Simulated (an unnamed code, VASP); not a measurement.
# How long does PBE0 take for CuTlF3?

The system is a crystal of composition CuTlF3. A run at the PBE0 level (5 atoms, 4×4×6 k mesh) needed 84 s in the unnamed code, on 4 threads of an Arm Neoverse V1, building on an earlier run. Every run below took under ten minutes.

Cell: 5 atoms, space group P4/mmm, edges of 4.200, 4.200 and 3.866 Å, angles of 90°, 13.64 Å³ per atom. Single points with forces, stress and populations, computed with the unnamed code. Settings: plane waves to 420 eV with PAW; a 4×4×6 k mesh; spin-polarised. Each one ran with 4 threads of an Arm Neoverse V1.

| Method | Gap (eV) | Pressure (GPa) | Net moment (μB) | Wall time | Notes |
| --- | --- | --- | --- | --- | --- |
| PBE | none | 5.2 | 0.39 | 4.0 s | also fields on a grid |
| PBE0 | 2.62 | 3.4 | 1.00 | 84 s | started from an earlier run; also DOS |

No cost ratio is given, since the runs differ in settings. PBE0 gives a gap of 2.62 eV where PBE gives none.

Another cell: 5 atoms, edges of 4.091, 4.091 and 4.076 Å, angles of 90°, 13.64 Å³ per atom. Single points with forces and stress, run with VASP 6.6.1. Settings: no spin polarisation.

| Method | Basis | k mesh | Gap (eV) | Pressure (GPa) | Hardware | Notes |
| --- | --- | --- | --- | --- | --- | --- |
| PBE+U | PAW (Cu, F, Tl_d), 600 eV | 10×10×10 | none | 3.3 | 1 MPI rank, Intel Xeon Platinum 8259CL (Cascade Lake) | U = 4 eV on Cu; also fields on a grid |
| r²SCAN | PAW (Cu, F, Tl_d), 660 eV | 5×5×5 | none | −0.1 | 1 MPI rank, Intel Xeon |  |

The PBE0 run was launched with `dft run input.yaml --threads 4 --pin off --max-ram 8192MiB --backend cpu --events-out ev --progress --plain --runs-dir out`.

Each time is the wall time of a single run on a host shared with other jobs, which makes it rough. The unnamed code was a development build of December 2026, and later builds may differ in speed. With spin, its times can include a search for a lower state. Gaps are read on the k mesh, which can miss the band edges. The results hold for the settings shown, and need not be converged.
